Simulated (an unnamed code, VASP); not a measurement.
TaAs at 2 levels of theory: results, times and hardware

The system is a crystal of composition TaAs. A relaxation of cell and atoms at the r²SCAN level (2 atoms, 6×6×6 k mesh) took 8.1 s in the unnamed code, on 1 thread of an AMD EPYC 9R45 (Zen 5).

Starting cell: 2 atoms, space group F-43m, edges of 3.734 Å, angles of 60°, 18.40 Å³ per atom. Relaxation of cell and atoms, computed with the unnamed code. Settings: plane waves to 500 eV with PAW; a 6×6×6 k mesh; no spin polarisation. r²SCAN took 8.1 s on 1 thread of an AMD EPYC 9R45 (Zen 5). Result: relaxed volume 23.91 Å³/atom, no gap.

Another cell: 2 atoms, space group F-43m, edges of 4.103 Å, angles of 60°, 24.43 Å³ per atom. Single point, computed with VASP 6.6.1. Settings: plane waves to 500 eV with PAW (As, Ta_pv); a 6×6×6 k mesh; no spin polarisation; PBE, with 1 MPI rank on an Intel Xeon 6975P-C (Granite Rapids). Result: no gap, pressure 0.4 GPa.

The r²SCAN run was launched with:
    dft run input.yaml --threads 1 --pin off --max-ram 3072MiB --backend cpu --events-out ev --progress --plain --runs-dir out

Each time is the wall time of a single run on a host shared with other jobs, which makes it rough. The times of the unnamed code are those of a development build of December 2026. Results belong to these settings; their convergence is not shown here.
